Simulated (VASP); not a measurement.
KTaO3 at 2 levels of theory: results, times and hardware

The system is a periodic cell of composition KTaO3. A run at the HSE06 level (40 atoms, 1×1×1 k mesh) needed 9.4 min in VASP, on one NVIDIA H100 GPU and 1 MPI rank on an AMD EPYC 7R13 (Zen 3).

Cell: 40 atoms, space group Pm-3m, edges of 7.970 Å, angles of 90°, 12.66 Å³ per atom. Single points with forces and stress, computed with VASP 6.6.1. Settings: no spin polarisation.

Method  Basis                         k mesh         Gap (eV)  Pressure (GPa)  Largest force (eV/Å)  Wall time  Hardware                                             Notes
PBEsol  PAW (K_sv, O, Ta_pv), 600 eV  1×1×1 shifted  3.07      0.6             0.006                 18 min     1 MPI rank, virtual AMD Turin                        symmetry off
HSE06   PAW (K_sv, O, Ta_pv), 520 eV  1×1×1          3.23      2.0             0.050                 9.4 min    1 × NVIDIA H100 + 1 MPI rank, AMD EPYC 7R13 (Zen 3)  PRECFOCK = Fast

No cost ratio is given, since the runs differ in hardware and settings. The time of HSE06 includes a first step with PBE, which took 88 s. A busy host probably lengthened the runs of PBEsol and HSE06.

Each step of the HSE06 run was launched with:
    mpirun -np 1 vasp_gam > vasp.out

Each time is the wall time of a single run on a host shared with other jobs, which makes it rough. Other jobs may have used the GPU too. Gaps are read on the k mesh, which can miss the band edges. The 1×1×1 mesh is coarse, and a denser one would cost more. Results belong to these settings; their convergence is not shown here.
